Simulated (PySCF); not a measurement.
# SiPH3BrF: results and run times by method

SiPH3BrF (SMILES F[SiH](P)Br) has 7 atoms, and is taken here as neutral and with spin multiplicity 1. An NMR calculation at the PBE0/pcSseg-1 level (121 basis functions) finished in 19 s in PySCF, on 1 thread of an Arm Neoverse N1. Every run below took under a minute.

Neighbour distances include: Si–Br 2.21 Å, Si–P 2.23 Å, Si–F 1.60 Å, P–H 1.39 Å. NMR calculations with field gradients, computed with PySCF 2.14.0 (with in-house routines). Settings: pcSseg-1 (121 functions); density fitting. Each one ran with 1 thread of an Arm Neoverse N1.

| Method | Mean H shielding (ppm) | HOMO–LUMO gap (eV) | Wall time | Notes |
| --- | --- | --- | --- | --- |
| HCTH407 | 28.39 | 5.52 | 18 s |  |
| PBE0 | 28.45 | 7.45 | 19 s | also fields on a grid |

No ratio is drawn from the two times, since the runs differ in settings.

Each time is the wall time of a single run on a host shared with other jobs, which makes it rough. Results belong to these settings; their convergence is not shown here.
